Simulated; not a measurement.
# The cost of calculations on CHBGa

CHBGa has 4 atoms, and is taken here as neutral and with spin multiplicity 2. A run at the CCSD(T)/def2-TZVP level (116 basis functions) took 58 s, on 1 thread of an Arm Neoverse V2. Every run below took under a minute.

Neighbour distances: Ga–C 1.92 Å, Ga–B 2.29 Å, B–C 1.41 Å, C–H 1.08 Å. Single points, run with an electronic-structure code. Hardware for each run: 1 thread of an Intel Xeon at 2.5 GHz.

| Method | Basis | Energy (hartree) | Correlation energy (hartree) | Dipole (D) | Wall time | Notes |
| --- | --- | --- | --- | --- | --- | --- |
| PBE | cc-pVDZ (60 functions) | −1987.85485 | – | – | 12 s | unrestricted |
| B97M-V | cc-pVDZ (60 functions) | −1987.87676 | – | – | 17 s | unrestricted |
| r²SCAN | cc-pVDZ (60 functions) | −1988.18168 | – | 1.41 | 19 s | unrestricted; also forces |
| HF | cc-pVDZ (60 functions) | −1986.21746 | – | – | 35 s | unrestricted |
| B3LYP | cc-pVDZ (60 functions) | −1988.28930 | – | – | 9.0 s | unrestricted |
| PBE0 | cc-pVDZ (60 functions) | −1987.89572 | – | 1.52 | 11 s | unrestricted; also forces |
| ωB97M-V | cc-pVDZ (60 functions) | −1988.10280 | – | 1.73 | 32 s | unrestricted; also forces |
| B2PLYP | cc-pVDZ (60 functions) | −1987.74613 | – | – | 19 s | 16 frozen orbitals; unrestricted |
| MP2 | cc-pVDZ (60 functions) | −1986.44277 | −0.22530 | – | 36 s | 16 frozen orbitals; unrestricted |
| RPA@PBE | cc-pVDZ (60 functions) | −1986.60838 | −0.43777 | – | 18 s | 16 frozen orbitals; unrestricted |
| MRCISD+Q(5,7) | STO-3G (29 functions) | −1963.36525 | – | – | 23 s | restricted open-shell |

No ratio to PBE/cc-pVDZ is drawn for the higher levels, because of different settings or searches for a lower state. ⟨S²⟩ of the unrestricted determinant reaches 1.28, against 0.75 for a pure spin state. A busy host probably lengthened the run of HF/cc-pVDZ.

Another geometry was used too. Neighbour distances: Ga–C 2.12 Å, Ga–B 1.99 Å, B–C 1.38 Å, C–H 1.09 Å. Single point, computed with an electronic-structure code. Settings: def2-TZVP (116 functions); unrestricted. CCSD(T) (11 frozen orbitals) took 58 s on 1 thread of an Arm Neoverse V2. Result: energy −1986.74481 hartree, correlation energy −0.47775 hartree.

⟨S²⟩ of the unrestricted determinant reaches 1.33, against 0.75 for a pure spin state. The T1 diagnostic reaches 0.067, so coupled cluster is less dependable here than usual.

The CCSD(T)/def2-TZVP run was launched with `dft run input.yaml --threads 1 --pin off --max-ram 2610MiB --events-out events.jsonl --progress --plain --runs-dir runs`.

Each time is the wall time of a single run on a host shared with other jobs, which makes it rough. The times of the program are those of a development build of December 2026. Unless noted, its times include a search for a lower state from other starts. Results belong to these settings; their convergence is not shown here.
